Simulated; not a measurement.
How long does r²SCAN take for C2H5ClFGe?

C2H5ClFGe (SMILES FC[CH2][GeH+][Cl]) has 10 atoms, and is taken here with a charge of +1 and with spin multiplicity 1. A run at the r²SCAN-D4/def2-SVP level (117 basis functions) took 6.0 s, on 2 threads of an Intel Xeon at 2.5 GHz (Skylake/Cascade Lake).

Neighbour distances include: Ge–Cl 2.04 Å, Ge–C 2.04 Å, C–F 1.41 Å, C–C 1.52 Å. Single points, computed with an electronic-structure code. Each one ran with 2 threads of an Intel Xeon at 2.5 GHz (Skylake/Cascade Lake).

Method     Basis                     Energy (hartree)  Wall time  Notes
r²SCAN-D4  def2-SVP (117 functions)  −2715.33185       6.0 s      no search from other starts
HF         STO-3G (47 functions)     −2681.93681       1.5 s

No cost ratio is given, since the runs differ in settings.

The r²SCAN-D4/def2-SVP run was launched with:
    dft run input.yaml --threads 2 --pin off --max-ram 4350MiB --events-out events.jsonl --progress --plain --runs-dir runs

Times are wall-clock times, each measured once on a shared host, where other jobs can slow it. The program was a development build of December 2026, and later builds may differ in speed. Unless noted, its times include a search for a lower state from other starts. The results hold for the settings shown, and need not be converged.
